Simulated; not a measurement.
# What r²SCAN and CCSD(T) cost for C4H6O3S2

C4H6O3S2 (SMILES CC1=CSCOS1(=O)=O) has 15 atoms, and is taken here as neutral and with spin multiplicity 1. A run at the CCSD(T)/def2-SVP level (164 basis functions) took 66 s, on 4 threads of an Arm Neoverse V2.

Neighbour distances include: S–O 1.45 to 1.67 Å, C–S 1.75 to 1.84 Å, C–O 1.41 Å, C–C 1.35 to 1.50 Å. Single points, computed with an electronic-structure code. Each run used 4 threads of an Arm Neoverse V2.
- MP2 (def2-TZVPP, 385 functions; 17 frozen orbitals): 16 s; energy −1176.44921 hartree, correlation energy −1.73014 hartree
- CCSD(T) (def2-SVP, 164 functions; 17 frozen orbitals): 66 s; energy −1175.39685 hartree, correlation energy −1.47192 hartree

No cost ratio is given, since the runs differ in settings.

Another geometry was used too. Neighbour distances include: S–O 1.42 to 1.64 Å, C–S 1.74 to 1.83 Å, C–O 1.38 Å, C–C 1.33 to 1.49 Å. Single point, run with an electronic-structure code. Settings: def2-SVP (164 functions); no search from other starts. r²SCAN-D4 took 2.5 s on 4 threads of an Arm Neoverse V2. Result: energy −1177.21146 hartree.

The CCSD(T)/def2-SVP run was launched with `dft run input.yaml --threads 4 --pin off --max-ram 7830MiB --events-out events.jsonl --progress --plain --runs-dir runs`.

Each time is the wall time of a single run on a shared host, where other jobs can slow it. The program was a development build of December 2026, and later builds may differ in speed. Unless noted, its times include a search for a lower state from other starts. The results hold for the settings shown, and need not be converged.
